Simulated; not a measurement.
# CBrCl2: results and run times by method

CBrCl2 has 4 atoms, and is taken here with a charge of +1 and with spin multiplicity 1. A run at the CCSD(T)/def2-TZVPP level (163 basis functions) finished in 60 s, on 2 threads of an Arm Neoverse V2. Every run below took under five minutes.

Neighbour distances: Br–Cl 2.26 Å, C–Cl 1.59 to 1.62 Å. Single points, run with an electronic-structure code. Settings: def2-TZVPP (163 functions). Each one ran with 2 threads of an Arm Neoverse V2.
- PBE-D4: 1.6 s; energy −3531.45343 hartree
- r²SCAN-D4: 4.4 s; energy −3532.14230 hartree
- B3LYP-D4: 2.7 s; energy −3532.29244 hartree
- PBE0-D4: 3.1 s; energy −3531.58640 hartree, HOMO–LUMO gap 4.16 eV
- ωB97M-V: 9.0 s; energy −3532.01740 hartree
- CCSD(T) (20 frozen orbitals): 60 s; energy −3529.71234 hartree, correlation energy −0.88755 hartree

With matching settings and hardware, r²SCAN-D4 took about 2.7 times as long as PBE-D4, ωB97M-V about 5.5 times and CCSD(T) about 36 times.

The CCSD(T) run was launched with `dft run in.yaml --threads 2 --pin off --events-out ev --progress --plain --max-ram 4352MiB`.

Times are wall-clock times, each measured once on a host shared with other jobs, which makes it rough. The program was a development build of December 2026, and later builds may differ in speed. Unless noted, its times include a search for a lower state from other starts. The results hold for the settings shown, and need not be converged.
